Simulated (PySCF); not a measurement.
# C2H10OPSi at 2 levels of theory: results, times and hardware

C2H10OPSi (SMILES CCO[SiH2][PH3+]) has 15 atoms, and is taken here with a charge of +1 and with spin multiplicity 1. A TDDFT calculation at the PBE0/def2-SVPD level (191 basis functions) finished in 24 s in PySCF, on 1 thread of an Arm Neoverse V2.

Neighbour distances include: Si–P 2.35 Å, Si–O 1.58 Å, C–O 1.43 Å, C–C 1.52 Å. TDDFT calculations with polarisability, computed with PySCF 2.14.0 (with in-house routines). Settings: density fitting. Each run used 1 thread of an Arm Neoverse V2.

| Method | Basis | Lowest singlet excitation (eV) | HOMO–LUMO gap (eV) | Wall time | Notes |
| --- | --- | --- | --- | --- | --- |
| OPBE | pcSseg-1 (149 functions) | 4.87 | 4.85 | 14 s | 1 singlet |
| PBE0 | def2-SVPD (191 functions) | 5.82 | 7.09 | 24 s | 6 singlets and 2 triplets |

No cost ratio is given, since the runs differ in settings.

Times are wall-clock times, each measured once on a shared host, where other jobs can slow it. The results hold for the settings shown, and need not be converged.
